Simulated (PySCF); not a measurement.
# C6H7F3O at 2 levels of theory: results, times and hardware

C6H7F3O (SMILES FC(F)(F)C1CC2OC2C1) has 17 atoms, and is taken here as neutral and with spin multiplicity 1. A run at the PBE0/def2-SVP level (175 basis functions) took 12 s in PySCF, on 1 thread of an AMD EPYC 7B13 (Zen 3).

Neighbour distances: C–F 1.33 to 1.35 Å, C–O 1.40 Å, C–C 1.46 to 1.55 Å, C–H 1.08 to 1.09 Å. Single point, computed with PySCF 2.14.0 (with in-house routines). Settings: def2-SVP (175 functions); density fitting; continuum solvent, methanol. PBE0 took 12 s on 1 thread of an AMD EPYC 7B13 (Zen 3). Result: energy −606.51118 hartree, HOMO–LUMO gap 9.71 eV, dipole 4.58 D.

The geometry is the same as above. NMR calculation with field gradients, run with PySCF 2.14.0 (with in-house routines). Settings: pcSseg-1 (205 functions); density fitting; continuum solvent, methanol. KT3 took 29 s on 1 thread of an AMD EPYC 7B13 (Zen 3). Result: mean C shielding 125.2 ppm, mean H shielding 29.09 ppm, HOMO–LUMO gap 6.92 eV.

Each time is the wall time of a single run on a shared host, where other jobs can slow it. Results belong to these settings; their convergence is not shown here.
